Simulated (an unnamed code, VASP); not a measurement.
# How long does r²SCAN take for BAsI6?

The system is a crystal of composition BAsI6. A relaxation of cell and atoms at the r²SCAN+rVV10 level (8 atoms, 4×4×4 k mesh) took 76 s in the unnamed code, on 4 threads of an Arm Neoverse V1.

Starting cell: 8 atoms, space group Fm-3m, edges of 7.592 Å, angles of 60°, 38.67 Å³ per atom. Relaxation of cell and atoms, run with the unnamed code. Further output: fields on a grid. Settings: plane waves to 500 eV with PAW; a 4×4×4 k mesh; no spin polarisation. r²SCAN+rVV10 took 76 s on 4 threads of an Arm Neoverse V1. Result: relaxed volume 39.76 Å³/atom, no gap.

The cell is the same as at the start above. Single point with forces, stress and fields on a grid, run with VASP 6.6.1. Settings: plane waves to 520 eV with PAW (As, B, I); a 4×4×4 k mesh; no spin polarisation; PBEsol. Result: no gap, pressure 0.0 GPa, largest force 0.006 eV/Å.

The r²SCAN+rVV10 run was launched with `dft run input.yaml --threads 4 --pin off --max-ram 4608MiB --backend cpu --events-out ev --progress --plain --runs-dir out`.

Times are wall-clock times, each measured once on a shared host, where other jobs can slow it. The times of the unnamed code are those of a development build of December 2026. Results belong to these settings; their convergence is not shown here.
